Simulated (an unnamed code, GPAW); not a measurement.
# TiTe at 6 levels of theory: results, times and hardware

The system is a crystal of composition TiTe. A relaxation of cell and atoms at the B3LYP level (2 atoms, 4×4×4 k mesh) took 83 s in the unnamed code, on 2 threads of an Arm Neoverse V1.

Starting cell: 2 atoms, space group Pm-3m, edges of 3.631 Å, angles of 90°, 23.94 Å³ per atom. Relaxations of cell and atoms, run with the unnamed code. Settings: plane waves to 420 eV with PAW; no spin polarisation.
- PBEsol (7×7×7 mesh): 5.5 s on 2 threads of an Arm Neoverse V1; relaxed volume 19.27 Å³/atom, no gap
- HF (4×4×4 mesh): 92 s on one NVIDIA H100 GPU and 2 threads of an AMD EPYC 7R13 (Zen 3); relaxed volume 21.66 Å³/atom, no gap
- B3LYP (4×4×4 mesh; also fields on a grid): 83 s on 2 threads of an Arm Neoverse V1; relaxed volume 20.77 Å³/atom, no gap
- HSE06 (4×4×4 mesh): 3.2 min on one NVIDIA H100 GPU and 2 threads of an AMD EPYC 7R13 (Zen 3); relaxed volume 19.57 Å³/atom, no gap

No ratio to PBEsol is drawn for B3LYP or HSE06, since the runs differ in hardware or settings.

The cell is the same as at the start above. Single points with stress, computed with GPAW 26.7.0. Settings: no spin polarisation.
- PBE (plane waves to 450 eV with PAW; 6×6×6 mesh): no gap
- SCAN (plane waves to 600 eV with PAW; 7×7×7 mesh): no gap, pressure −13.3 GPa

The B3LYP run was launched with `dft run input.yaml --threads 2 --pin off --max-ram 5632MiB --backend cpu --events-out ev --progress --plain --runs-dir out`.

Each time is the wall time of a single run on a host shared with other jobs, which makes it rough. Other jobs may have used the GPU too. The unnamed code was a development build of December 2026, and later builds may differ in speed. Results belong to these settings; their convergence is not shown here.
